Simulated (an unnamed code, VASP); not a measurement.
How long does HSE06 take for Pd5AlI2?

The system is a crystal of composition Pd5AlI2. A run at the HSE06 level (8 atoms, 3×3×3 k mesh) finished in 81 min in VASP, with 1 MPI rank on an Intel Xeon Platinum 8375C (Ice Lake).

Cell: 8 atoms, space group I4/mmm, edges of 4.022, 4.022 and 10.116 Å, angles of 78.5°, 78.5° and 90°, 19.63 Å³ per atom. Single point with forces and stress, computed with VASP 6.6.1. Settings: plane waves to 400 eV with PAW (Al, I, Pd); a 3×3×3 k mesh; no spin polarisation. HSE06 took 81 min with 1 MPI rank on an Intel Xeon Platinum 8375C (Ice Lake). Result: no gap, pressure 3.7 GPa, largest force 0.200 eV/Å.

The time of HSE06 includes a first step with PBE, which took 36 s.

Starting cell: 8 atoms, space group I4/mmm, edges of 10.535 Å, angles of 157.7°, 157.7° and 31.8°, 21.07 Å³ per atom. Relaxation of cell and atoms, computed with the unnamed code. Settings: plane waves to 420 eV with PAW; a 14×14×14 k mesh; no spin polarisation; PBE. Result: relaxed volume 22.26 Å³/atom, no gap.

Each step of the HSE06 run was launched with:
    mpirun -np 1 vasp_std > vasp.out

Each time is the wall time of a single run on a host shared with other jobs, which makes it rough. The unnamed code was a development build of December 2026. The 3×3×3 mesh is coarse, and a denser one would cost more. Results belong to these settings; their convergence is not shown here.
